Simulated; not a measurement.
# Timings for Ga4As3N: PBE, HSE06 and more

The system is a crystal of composition Ga4As3N. A run at the HSE06 level (8 atoms, 4×4×2 k mesh) took 65 s, on 4 threads of an Intel Xeon 6975P-C (Granite Rapids). Every run below took under five minutes.

Cell: 8 atoms, space group P-4m2, edges of 3.819, 3.819 and 10.630 Å, angles of 90°, 19.38 Å³ per atom. Single points with forces, stress and bands on a path, run with an electronic-structure code. Settings: no spin polarisation. Each one ran with 4 threads of an Intel Xeon 6975P-C (Granite Rapids).
- PBE (plane waves to 420 eV with PAW; 6×6×4 mesh): 7.8 s; no gap, pressure 3.4 GPa, largest force 0.111 eV/Å
- r²SCAN (plane waves to 500 eV with PAW; 6×6×4 mesh): 8.8 s; gap 0.18 eV, pressure 0.0 GPa, largest force 0.009 eV/Å
- HSE06 (plane waves to 420 eV with PAW; 4×4×2 mesh): 65 s; gap 0.58 eV, pressure 0.6 GPa, largest force 0.076 eV/Å

No ratio to PBE is drawn for r²SCAN or HSE06, since the runs differ in settings.

Starting cell: 8 atoms, space group P-4m2, edges of 3.866, 3.866 and 10.808 Å, angles of 90°, 20.20 Å³ per atom. Relaxation of cell and atoms, computed with an electronic-structure code. Settings: plane waves to 500 eV with PAW; a 6×6×2 k mesh; no spin polarisation. r²SCAN took 20 s on 4 threads of an Intel Xeon 6975P-C (Granite Rapids). Result: relaxed volume 19.38 Å³/atom, gap 0.18 eV.

The HSE06 run was launched with `dft run input.yaml --threads 4 --pin off --max-ram 6451MiB --backend cpu --events-out ev --progress --plain --runs-dir out`.

Times are wall-clock times, each measured once on a host shared with other jobs, which makes it rough. The program was a development build of December 2026, and later builds may differ in speed. Gaps are read on the k mesh, which can miss the band edges. Results belong to these settings; their convergence is not shown here.
